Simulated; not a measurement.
# Timings for ReS4: PBE, CCSD(T) and more

ReS4 has 5 atoms, and is taken here with a charge of −1 and with spin multiplicity 1. A run at the CCSD(T)/def2-SVPD level (143 basis functions) finished in 27 s, on 4 threads of an Arm Neoverse V1, building on an earlier run.

Neighbour distances: Re–S 2.15 Å. Single points, computed with an electronic-structure code. Settings: no search from other starts; core potential; started from an earlier run. Hardware for each run: 4 threads of an Arm Neoverse V1.

| Method | Basis | Energy (hartree) | Correlation energy (hartree) | HOMO–LUMO gap (eV) | Wall time | Notes |
| --- | --- | --- | --- | --- | --- | --- |
| LDA | def2-TZVPD (227 functions) | −1665.88654 | – | 2.12 | 2.0 s |  |
| PBE-D4 | def2-TZVPD (227 functions) | −1670.82665 | – | 2.13 | 3.6 s |  |
| r²SCAN-D4 | def2-TZVPD (227 functions) | −1671.37369 | – | 2.33 | 9.5 s | also forces |
| HF | def2-TZVPD (227 functions) | −1667.86094 | – | 8.43 | 4.0 s |  |
| HSE06-D4 | def2-TZVPD (227 functions) | −1670.82695 | – | 2.90 | 6.0 s |  |
| LC-ωPBE | def2-TZVPD (227 functions) | −1670.89947 | – | 7.65 | 4.7 s |  |
| PBE0-D4 | def2-TZVPD (227 functions) | −1670.85461 | – | 3.63 | 6.5 s |  |
| MP2 | def2-TZVPD (227 functions) | −1669.14556 | −1.28459 | – | 3.9 s | 20 frozen orbitals |
| RPA@PBE | def2-TZVPD (227 functions) | −1669.55938 | −1.77558 | – | 7.5 s | 20 frozen orbitals |
| CCSD(T) | def2-SVPD (143 functions) | −1668.38219 | −1.08080 | – | 27 s | 20 frozen orbitals |

No ratio to PBE-D4/def2-TZVPD is drawn for the higher levels, because of different settings or a start from an earlier run.

Neighbour distances at the start: Re–S 2.17 Å. Geometry optimisations, run with an electronic-structure code. Settings: core potential.

| Method | Basis | Energy (hartree) | Wall time | Hardware |
| --- | --- | --- | --- | --- |
| LDA | def2-SVPD (143 functions) | −1665.32652 | 7.9 s | 4 threads, Arm Neoverse V2 |
| r²SCAN-D4 | def2-TZVPPD (263 functions) | −1671.37623 | 88 s | 4 threads, Intel Xeon at 2.5 GHz (Skylake/Cascade Lake) |
| PBE0-D4 | def2-TZVPPD (263 functions) | −1670.85760 | 80 s | 4 threads, Intel Xeon at 2.5 GHz (Skylake/Cascade Lake) |

No ratio to LDA/def2-SVPD is drawn for r²SCAN-D4/def2-TZVPPD or PBE0-D4/def2-TZVPPD, since the runs differ in hardware and settings.

The CCSD(T)/def2-SVPD run was launched with `dft run in.yaml --threads 4 --pin off --events-out ev --progress --plain --max-ram 3916MiB`.

Each time is the wall time of a single run on a shared host, where other jobs can slow it. The times of the program are those of a development build of December 2026. Unless noted, its times include a search for a lower state from other starts. The results hold for the settings shown, and need not be converged.
